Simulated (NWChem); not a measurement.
# What HF and B3LYP cost for B2NH3F

B2NH3F (SMILES BN[B]F) has 7 atoms, and is taken here as neutral and with spin multiplicity 2. A run at the B3LYP/6-31G* level (66 basis functions) took 34 s in NWChem, on 1 thread of an Intel Xeon Platinum 8488C (Sapphire Rapids). Every run below took under a minute.

Neighbour distances: B–F 1.33 Å, B–N 1.41 to 1.42 Å, N–H 1.02 Å, B–H 1.17 Å. Single points with forces, run with NWChem 7.3.0. Settings: unrestricted. Hardware for each run: 1 thread of an Intel Xeon Platinum 8488C (Sapphire Rapids).

| Method | Basis | Energy (hartree) | Dipole (D) | Wall time | Notes |
| --- | --- | --- | --- | --- | --- |
| HF | 3-21G (42 functions) | −203.95780 | 1.11 | 1.8 s |  |
| B3LYP | 6-31G* (66 functions) | −206.14097 | 1.12 | 34 s | Cartesian functions |

No cost ratio is given, since the runs differ in settings.

The B3LYP/6-31G* run was launched with `nwchem struct.nw > struct.out`.

Each time is the wall time of a single run on a shared host, where other jobs can slow it. The results hold for the settings shown, and need not be converged.
